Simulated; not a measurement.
# What PBE and CCSD(T) cost for Ti2S

Ti2S has 3 atoms, and is taken here with a charge of +1 and with spin multiplicity 2. A run at the CCSD(T)/def2-TZVPP level (170 basis functions) took 91 s, on 4 threads of an Arm Neoverse V2, building on an earlier run.

Neighbour distances: Ti–Ti 2.71 Å, Ti–S 2.19 to 2.32 Å. Single points, run with an electronic-structure code. Settings: unrestricted; no search from other starts. Hardware for each run: 4 threads of an Arm Neoverse V2.

| Method | Basis | Energy (hartree) | Correlation energy (hartree) | Wall time | Notes |
| --- | --- | --- | --- | --- | --- |
| LDA | def2-TZVP (127 functions) | −2091.41903 | – | 5.5 s | started from an earlier run |
| PBE-D4 | def2-TZVP (127 functions) | −2096.25882 | – | 13 s | started from an earlier run |
| r²SCAN-D4 | def2-TZVP (127 functions) | −2096.77878 | – | 21 s | started from an earlier run |
| HF | def2-TZVP (127 functions) | −2094.22731 | – | 9.5 s | started from an earlier run |
| B3LYP-D4 | 6-31G (67 functions) | −2096.71432 | – | 13 s |  |
| HSE06-D4 | def2-TZVP (127 functions) | −2096.29995 | – | 7.5 s | started from an earlier run |
| LC-ωPBE | def2-TZVP (127 functions) | −2096.36351 | – | 14 s | started from an earlier run |
| B2PLYP | def2-TZVP (127 functions) | −2096.35918 | – | 76 s | 15 frozen orbitals; started from an earlier run |
| MP2 | def2-TZVP (127 functions) | −2094.90312 | −0.67581 | 10 s | 15 frozen orbitals; started from an earlier run |
| RPA@PBE | def2-TZVP (127 functions) | −2095.32015 | −1.29590 | 14 s | 15 frozen orbitals; started from an earlier run |
| CCSD(T) | def2-TZVPP (170 functions) | −2095.11362 | −0.87861 | 91 s | 15 frozen orbitals; started from an earlier run |

No ratio to PBE-D4/def2-TZVP is drawn for the higher levels, because of different settings or a start from an earlier run. ⟨S²⟩ of the unrestricted determinant reaches 2.64, against 0.75 for a pure spin state. The T1 diagnostic reaches 0.067, so coupled cluster is less dependable here than usual.

The CCSD(T)/def2-TZVPP run was launched with `dft run in.yaml --threads 4 --pin off --events-out ev --progress --plain --max-ram 3916MiB`.

Each time is the wall time of a single run on a shared host, where other jobs can slow it. The times of the program are those of a development build of December 2026. Results belong to these settings; their convergence is not shown here.
